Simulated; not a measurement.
How long does CCSDTQ take for ScO?

ScO has 2 atoms, and is taken here as neutral and with spin multiplicity 6, which need not be its ground state. A run at the CCSDTQ/def2-SVP level (45 basis functions) took 5.1 min, on one NVIDIA H100 GPU and 2 threads of an AMD EPYC 7R13 (Zen 3). Every run below took under ten minutes.

Neighbour distances: Sc–O 1.94 Å. Single points, run with an electronic-structure code. Settings: def2-SVP (45 functions).

Method    Energy (hartree)  Correlation energy (hartree)  Wall time  Hardware                                            Notes
PBE       −835.12016        –                             21 s       1 thread, AMD EPYC 7R13 (Zen 3)                     unrestricted
r²SCAN    −835.36268        –                             46 s       1 thread, AMD EPYC 7R13 (Zen 3)                     unrestricted
HF        −834.23973        –                             7.0 s      1 thread, AMD EPYC 7R13 (Zen 3)                     unrestricted
B3LYP     −835.44473        –                             14 s       1 thread, AMD EPYC 7R13 (Zen 3)                     unrestricted
PBE0      −835.16607        –                             9.0 s      1 thread, AMD EPYC 7R13 (Zen 3)                     unrestricted
ωB97M-V   −835.35972        –                             46 s       1 thread, AMD EPYC 7R13 (Zen 3)                     unrestricted
B2PLYP    −835.12886        –                             17 s       1 thread, AMD EPYC 7R13 (Zen 3)                     10 frozen orbitals; unrestricted
RPA@PBE   −834.49215        −0.26618                      23 s       1 thread, AMD EPYC 7R13 (Zen 3)                     10 frozen orbitals; unrestricted
CCSD(T)   −834.37804        −0.13830                      52 s       1 thread, AMD EPYC 7R13 (Zen 3)                     10 frozen orbitals; unrestricted
CCSDT(Q)  −834.37881        −0.13907                      2.0 min    1 thread, AMD EPYC 7R13 (Zen 3)                     10 frozen orbitals; unrestricted
CCSDTQ    −834.37745        −0.14472                      5.1 min    1 × NVIDIA H100 + 2 threads, AMD EPYC 7R13 (Zen 3)  10 frozen orbitals; restricted open-shell

No ratio to PBE is drawn for the higher levels, because of different hardware or settings or searches for a lower state. CCSDT(Q) lies 0.77 millihartree below CCSD(T). The T1 diagnostic reaches 0.050, so coupled cluster is less dependable here than usual.

The CCSDTQ run was launched with:
    dft run in.yaml --threads 2 --pin off --events-out ev --progress --plain --max-ram 16896MiB --backend cuda --devices 0, --max-vram 18GiB

Times are wall-clock times, each measured once on a shared host, where other jobs can slow it. Other jobs may have used the GPU too. The times of the program are those of a development build of December 2026. Unless noted, its times include a search for a lower state from other starts. The results hold for the settings shown, and need not be converged.
